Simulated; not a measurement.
# Timings for CH2ClFMg: PBE, CCSD(T) and more

CH2ClFMg has 6 atoms, and is taken here as neutral and with spin multiplicity 1. A run at the CCSD(T)/def2-TZVPP level (164 basis functions) finished in 57 s, on 2 threads of an Arm Neoverse V2. Every run below took under a minute.

Neighbour distances include: C–Cl 1.70 Å, Mg–F 1.76 Å, Mg–C 2.01 Å, Cl–H 1.37 Å. Single points, run with an electronic-structure code. Settings: def2-TZVPP (164 functions). Each run used 2 threads of an Arm Neoverse V2.

| Method | Energy (hartree) | Correlation energy (hartree) | HOMO–LUMO gap (eV) | Wall time | Notes |
| --- | --- | --- | --- | --- | --- |
| PBE-D4 | −798.97633 | – | – | 1.7 s |  |
| r²SCAN-D4 | −799.30593 | – | – | 3.9 s |  |
| B3LYP-D4 | −799.47100 | – | – | 2.3 s |  |
| PBE0-D4 | −799.02613 | – | 4.47 | 2.1 s |  |
| ωB97M-V | −799.34330 | – | – | 8.5 s |  |
| CCSD(T) | −798.43712 | −0.88979 | – | 57 s | 8 frozen orbitals |

At the same numerical settings on the same kind of machine, r²SCAN-D4 took about 2.3 times as long as PBE-D4, ωB97M-V about 5.0 times and CCSD(T) about 34 times.

The CCSD(T) run was launched with `dft run in.yaml --threads 2 --pin off --events-out ev --progress --plain --max-ram 4352MiB`.

Each time is the wall time of a single run on a host shared with other jobs, which makes it rough. The times of the program are those of a development build of December 2026. Unless noted, its times include a search for a lower state from other starts. Results belong to these settings; their convergence is not shown here.
